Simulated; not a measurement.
# How long does r²SCAN take for Na3TaSe4?

The system is a crystal of composition Na3TaSe4. A relaxation of cell and atoms at the r²SCAN+rVV10 level (8 atoms, 8×8×8 k mesh) took 2.5 min, on 4 threads of an Arm Neoverse V1. Every run below took under ten minutes.

Starting cell: 8 atoms, space group R-3m, edges of 16.035 Å, angles of 12.7°, 21.62 Å³ per atom. Relaxation of cell and atoms, computed with an electronic-structure code. Further output: fields on a grid. Settings: plane waves to 500 eV with PAW; an 8×8×8 k mesh; no spin polarisation. r²SCAN+rVV10 took 2.5 min on 4 threads of an Arm Neoverse V1. Result: relaxed volume 21.98 Å³/atom, no gap.

Starting cell: 8 atoms, space group P1, edges of 15.960, 15.954 and 15.929 Å, angles of 12.6°, 21.05 Å³ per atom. Relaxation of cell and atoms, computed with an electronic-structure code. Settings: plane waves to 420 eV with PAW; a 6×6×6 k mesh; no spin polarisation. PBEsol took 6.4 min on 4 threads of an Arm Neoverse V1. Result: relaxed volume 21.66 Å³/atom, no gap.

The r²SCAN+rVV10 run was launched with `dft run input.yaml --threads 4 --pin off --max-ram 4608MiB --backend cpu --events-out ev --progress --plain --runs-dir out`.

Each time is the wall time of a single run on a host shared with other jobs, which makes it rough. The times of the program are those of a development build of December 2026. The results hold for the settings shown, and need not be converged.
